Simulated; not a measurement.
# C2H10AlNSi at 2 levels of theory: results, times and hardware

C2H10AlNSi (SMILES C[SiH](N)[CH2][AlH2]) has 15 atoms, and is taken here as neutral and with spin multiplicity 3, which need not be its ground state. A run at the ωB97M-V/pcseg-2 level (298 basis functions) needed 51 s, on 4 threads of an Arm Neoverse V2. Every run below took under a minute.

Neighbour distances include: Si–N 1.72 Å, Si–C 1.87 Å, Al–C 1.94 Å, Si–H 1.49 Å. Single points with forces, run with an electronic-structure code. Settings: unrestricted; density fitting. Each run used 4 threads of an Arm Neoverse V2.
- r²SCAN50-D3(BJ) (def2-SVP, 128 functions): 14 s; energy −668.32172 hartree, dipole 5.25 D
- ωB97M-V (pcseg-2, 298 functions): 51 s; energy −668.70891 hartree, dipole 4.94 D

No cost ratio is given, since the runs differ in settings.

The ωB97M-V/pcseg-2 run was launched with `dft run in.yaml --threads 4 --pin off --events-out ev --progress --plain --max-ram 10444MiB`.

Times are wall-clock times, each measured once on a host shared with other jobs, which makes it rough. The times of the program are those of a development build of December 2026. Unless noted, its times include a search for a lower state from other starts. Results belong to these settings; their convergence is not shown here.
